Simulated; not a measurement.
# What PBE and CCSD(T) cost for Zr2H2O5

Zr2H2O5 has 9 atoms, and is taken here as neutral and with spin multiplicity 1. A run at the CCSD(T)/def2-SVP level (142 basis functions) took 64 s, on 4 threads of an Arm Neoverse V2, building on an earlier run. Every run below took under five minutes.

Neighbour distances include: Zr–Zr 3.05 Å, Zr–O 1.85 to 2.17 Å, O–O 1.50 Å, Zr–H 1.89 Å. Single points, run with an electronic-structure code. Settings: no search from other starts; core potential; started from an earlier run. Hardware for each run: 4 threads of an Arm Neoverse V2.
- LDA (def2-TZVP, 247 functions): 1.8 s; energy −468.98103 hartree, HOMO–LUMO gap 1.06 eV
- PBE-D4 (def2-TZVP, 247 functions; also forces): 3.7 s; energy −471.50661 hartree, HOMO–LUMO gap 0.98 eV, dipole 9.43 D
- r²SCAN-D4 (def2-TZVP, 247 functions): 6.5 s; energy −471.71740 hartree, HOMO–LUMO gap 1.54 eV
- PBE0-D4 (def2-TZVP, 247 functions): 5.5 s; energy −471.40977 hartree, HOMO–LUMO gap 3.04 eV
- r²SCANh-D4 (def2-TZVP, 247 functions): 7.0 s; energy −471.64930 hartree, HOMO–LUMO gap 2.30 eV
- CCSD(T) (def2-SVP, 142 functions; 5 frozen orbitals): 64 s; energy −469.90623 hartree, correlation energy −1.50392 hartree

No ratio to PBE-D4/def2-TZVP is drawn for the higher levels, since the runs differ in settings.

The CCSD(T)/def2-SVP run was launched with `dft run in.yaml --threads 4 --pin off --events-out ev --progress --plain --max-ram 4787MiB`.

Times are wall-clock times, each measured once on a shared host, where other jobs can slow it. The times of the program are those of a development build of December 2026. The results hold for the settings shown, and need not be converged.
